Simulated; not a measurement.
C4H10F4O2Ti: results and run times by method

C4H10F4O2Ti has 21 atoms, and is taken here as neutral and with spin multiplicity 1. A run at the MP2/def2-SVP level (221 basis functions) finished in 6.0 s, on 6 threads of an Intel Xeon at 2.7 GHz, building on an earlier run.

Neighbour distances include: Ti–F 1.74 to 1.79 Å, Ti–O 2.31 Å, C–O 1.41 to 1.42 Å, C–C 1.52 Å. Single points, computed with an electronic-structure code. Settings: no search from other starts. Hardware for each run: 6 threads of an Intel Xeon at 2.7 GHz.

Method     Basis                      Energy (hartree)  Correlation energy (hartree)  HOMO–LUMO gap (eV)  Wall time  Notes
PBE-D4     def2-TZVP (415 functions)  −1557.37961       –                             4.04                7.5 s      started from an earlier run
B97M-V     def2-TZVP (415 functions)  −1557.93167       –                             4.50                22 s       started from an earlier run
r²SCAN-D4  def2-TZVP (415 functions)  −1557.98535       –                             4.38                11 s       started from an earlier run
HF         6-31G (137 functions)      −1553.17348       –                             14.56               2.2 s
B3LYP-D4   6-31G (137 functions)      −1557.85654       –                             5.92                3.8 s
PBE0-D4    def2-TZVP (415 functions)  −1557.39478       –                             6.58                16 s       started from an earlier run
PBE-QIDH   def2-TZVP (415 functions)  −1557.15419       –                             –                   82 s       15 frozen orbitals; started from an earlier run; also forces
MP2        def2-SVP (221 functions)   −1554.78239       −2.01516                      –                   6.0 s      15 frozen orbitals; started from an earlier run

With matching settings and hardware, B3LYP-D4/6-31G took about 1.7 times as long as HF/6-31G. No ratio to HF/6-31G is drawn for PBE0-D4/def2-TZVP, PBE-QIDH/def2-TZVP or MP2/def2-SVP, since the runs differ in settings.

The MP2/def2-SVP run was launched with:
    dft run in.yaml --threads 6 --pin off --events-out ev --progress --plain --max-ram 7833MiB

Times are wall-clock times, each measured once on a shared host, where other jobs can slow it. The program was a development build of December 2026, and later builds may differ in speed. The results hold for the settings shown, and need not be converged.
